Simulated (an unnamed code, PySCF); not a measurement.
# Timings for SiH2Br: PBE, full CI and more

SiH2Br (SMILES [SiH2-]Br) has 4 atoms, and is taken here with a charge of −1 and with spin multiplicity 3, which need not be its ground state. A run at the full CI/STO-3G level (29 basis functions) finished in 1.4 s in the unnamed code, on 1 thread of an Arm Neoverse V1.

Neighbour distances: Si–Br 2.43 Å, Si–H 1.50 Å. Single points, run with the unnamed code. Settings: STO-3G (29 functions); unrestricted. Each one ran with 1 thread of an Arm Neoverse V1.

| Method | Energy (hartree) | Correlation energy (hartree) | Wall time | Notes |
| --- | --- | --- | --- | --- |
| PBE | −2832.43571 | – | 2.5 s |  |
| SVWN5 | −2828.06429 | – | 1.3 s |  |
| r²SCAN | −2833.11541 | – | 6.6 s |  |
| HF | −2831.13272 | – | 0.34 s |  |
| HSE06 | −2832.70236 | – | 3.3 s |  |
| PBE0 | −2832.70893 | – | 2.5 s |  |
| ωB97M-V | −2833.15305 | – | 29 s |  |
| B2PLYP | −2832.55940 | – | 2.9 s | 14 frozen orbitals |
| MP2 | −2831.15761 | −0.02489 | 0.28 s | 14 frozen orbitals |
| RPA@PBE | −2831.19782 | −0.08393 | 2.6 s | 14 frozen orbitals |
| CCSD(T) | −2831.17161 | −0.03890 | 0.73 s | 14 frozen orbitals |
| CCSDT | −2831.17174 | −0.03903 | 1.2 s | 14 frozen orbitals |
| CCSDT(Q) | −2831.17174 | −0.03902 | 2.2 s | 14 frozen orbitals |
| full CI | −2831.17172 | – | 1.4 s | 14 frozen orbitals |

No ratio to PBE is drawn for the higher levels, because of different settings or searches for a lower state. CCSDT(Q) lies 0.13 millihartree below CCSD(T).

The geometry is the same as above. Single points, run with PySCF 2.14.0. Settings: STO-6G (29 functions); unrestricted. Each one ran with 1 thread of an Arm Neoverse V1.

| Method | Energy (hartree) | Correlation energy (hartree) | Notes |
| --- | --- | --- | --- |
| PBE | −2849.78664 | – |  |
| r²SCAN | −2850.47192 | – |  |
| PBE0 | −2850.03575 | – |  |
| B2PLYP | −2849.87288 | – | 14 frozen orbitals |
| MP2 | −2848.41976 | −0.02481 | 14 frozen orbitals |
| CISD | −2848.43294 | −0.03799 | 14 frozen orbitals |
| CCSD(T) | −2848.43369 | −0.03874 | 14 frozen orbitals |
| CCSDT | −2848.43382 | −0.03887 | 14 frozen orbitals |

The highest filled level lies above zero in at least one run, where the extra charge is then held only by the finite basis. CCSDT lies 0.13 millihartree below CCSD(T).

The full CI/STO-3G run was launched with `dft run run.yaml --threads 1 --pin off --max-ram 2610MiB --events-out events.jsonl --progress --plain --runs-dir runs`.

Each time is the wall time of a single run on a shared host, where other jobs can slow it. The unnamed code was a development build of December 2026, and later builds may differ in speed. Unless noted, its times include a search for a lower state from other starts. Results belong to these settings; their convergence is not shown here.
